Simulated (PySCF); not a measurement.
# The cost of calculations on C15H10O5

C15H10O5 (SMILES O=c1c(-c2ccc(O)cc2)coc2cc(O)cc(O)c12) has 30 atoms, and is taken here as neutral and with spin multiplicity 1. An NMR calculation at the B3LYP/pcSseg-1 level (390 basis functions) took 9.5 min in PySCF, on 1 thread of an Intel Xeon Platinum 8259CL (Cascade Lake).

Neighbour distances: C–O 1.24 to 1.36 Å, C–C 1.35 to 1.47 Å, O–H 0.96 to 1.00 Å, C–H 1.08 Å. NMR calculations, run with PySCF 2.14.0 (with in-house routines). Settings: pcSseg-1 (390 functions); density fitting. Each run used 1 thread of an Intel Xeon Platinum 8259CL (Cascade Lake).
- PBE: 16 min; mean C shielding 46.1 ppm, mean H shielding 24.43 ppm, HOMO–LUMO gap 2.85 eV
- B3LYP: 9.5 min; mean C shielding 41.7 ppm, mean H shielding 24.58 ppm, HOMO–LUMO gap 4.22 eV
- PBE0: 10 min; mean C shielding 47.8 ppm, mean H shielding 24.36 ppm, HOMO–LUMO gap 4.60 eV

No ratio to PBE is drawn for B3LYP or PBE0, because of possibly different loads on the hosts. A busy host probably lengthened the runs of PBE, B3LYP and PBE0.

Each time is the wall time of a single run on a host shared with other jobs, which makes it rough. Results belong to these settings; their convergence is not shown here.
